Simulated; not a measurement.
# Si47C48O: results and run times by method

The system is a supercell of composition Si47C48O with a charge of +2 per cell. A run at the HSE06 level (96 atoms, 1×1×1 shifted k mesh) finished in 16 s, on one NVIDIA GB200 GPU and 8 threads of an Arm Neoverse V2. Every run below took under a minute.

Cell: 96 atoms, edges of 9.234, 10.663 and 10.076 Å, angles of 90°, 10.33 Å³ per atom. Single point with forces, populations and analysis of states, run with an electronic-structure code. Settings: plane waves to 420 eV with PAW; a 1×1×1 shifted k mesh; no spin polarisation; symmetry off. HSE06 took 16 s on one NVIDIA GB200 GPU and 8 threads of an Arm Neoverse V2. Result: gap 0.98 eV, largest force 0.487 eV/Å.

Starting cell: 96 atoms, edges of 9.234, 10.663 and 10.076 Å, angles of 90°, 10.33 Å³ per atom. Its atoms' positions may differ from those above. Relaxation of the atoms, run with an electronic-structure code. Further output: populations. Settings: plane waves to 420 eV with PAW; a 1×1×1 shifted k mesh; no spin polarisation; symmetry off. PBEsol took 12 s on one NVIDIA GB200 GPU and 8 threads of an Arm Neoverse V2. Result: gap 0.21 eV.

The HSE06 run was launched with `dft run in.yaml --threads 8 --pin off --max-ram 118750MiB --runs-dir r --events-out ev --progress --plain --backend cuda --devices 0, --max-vram 170GiB`.

Each time is the wall time of a single run on a shared host, where other jobs can slow it. Other jobs may have used the GPU too. The program was a development build of December 2026, and later builds may differ in speed. Gaps lie between the cell's highest filled and lowest empty level on the k mesh. Results belong to these settings; their convergence is not shown here.
